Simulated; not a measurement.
# SiH3ClF at 2 levels of theory: results, times and hardware

SiH3ClF has 6 atoms, and is taken here as neutral and with spin multiplicity 2. A geometry optimisation at the PBE0/def2-SVP level (65 basis functions) finished in 1.9 min, on 1 thread of an Arm Neoverse V1. Every run below took under five minutes.

Neighbour distances at the start: Si–Cl 2.11 Å, Si–H 1.47 to 1.48 Å. No bond of normal length joins SiH3Cl and F, which come within 2.70 Å. Geometry optimisation, computed with an electronic-structure code. Settings: def2-SVP (65 functions); unrestricted. BHLYP-D4 took 87 s on 1 thread of an Arm Neoverse V1. Result: energy −850.91788 hartree, dipole 1.96 D.

Neighbour distances at the start: Si–Cl 2.06 Å, Si–H 1.47 to 1.49 Å. No bond of normal length joins SiH3Cl and F, which come within 2.11 Å. Geometry optimisation, computed with an electronic-structure code. Settings: def2-SVP (65 functions); unrestricted. PBE0 took 1.9 min on 1 thread of an Arm Neoverse V1. Result: energy −850.63377 hartree, dipole 2.70 D.

The PBE0 run was launched with `dft run input.yaml --threads 1 --pin off --max-ram 2048MiB --backend cpu --events-out ev --progress --plain --runs-dir out`.

Each time is the wall time of a single run on a shared host, where other jobs can slow it. The program was a development build of December 2026, and later builds may differ in speed. Unless noted, its times include a search for a lower state from other starts. The results hold for the settings shown, and need not be converged.
